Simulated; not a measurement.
# How long does PBE0 take for CH4LiN?

CH4LiN (SMILES [Li][NH]C) has 7 atoms, and is taken here as neutral and with spin multiplicity 3, which need not be its ground state. A run at the PBE0/def2-TZVPD level (127 basis functions) needed 3.6 s, on 1 thread of an Intel Xeon Platinum 8375C (Ice Lake). Every run below took under ten seconds.

Neighbour distances: C–N 1.44 Å, Li–N 1.73 Å, N–H 1.02 Å, C–H 1.11 to 1.12 Å. Single point, run with an electronic-structure code. Settings: def2-TZVPD (127 functions); unrestricted. PBE0 took 3.6 s on 1 thread of an Intel Xeon Platinum 8375C (Ice Lake). Result: energy −102.59035 hartree.

Another geometry was used too. Neighbour distances: C–N 1.45 Å, Li–N 1.71 Å, N–H 1.02 Å, C–H 1.09 to 1.10 Å. Single point, run with an electronic-structure code. Settings: def2-SVP (57 functions); unrestricted; no search from other starts. r²SCAN-D4 took 1.9 s on 1 thread of an Intel Xeon Platinum 8375C (Ice Lake). Result: energy −102.54527 hartree.

The PBE0/def2-TZVPD run was launched with `dft run input.yaml --threads 1 --pin off --max-ram 2610MiB --events-out events.jsonl --progress --plain --runs-dir runs`.

Each time is the wall time of a single run on a shared host, where other jobs can slow it. The times of the program are those of a development build of December 2026. Unless noted, its times include a search for a lower state from other starts. The results hold for the settings shown, and need not be converged.
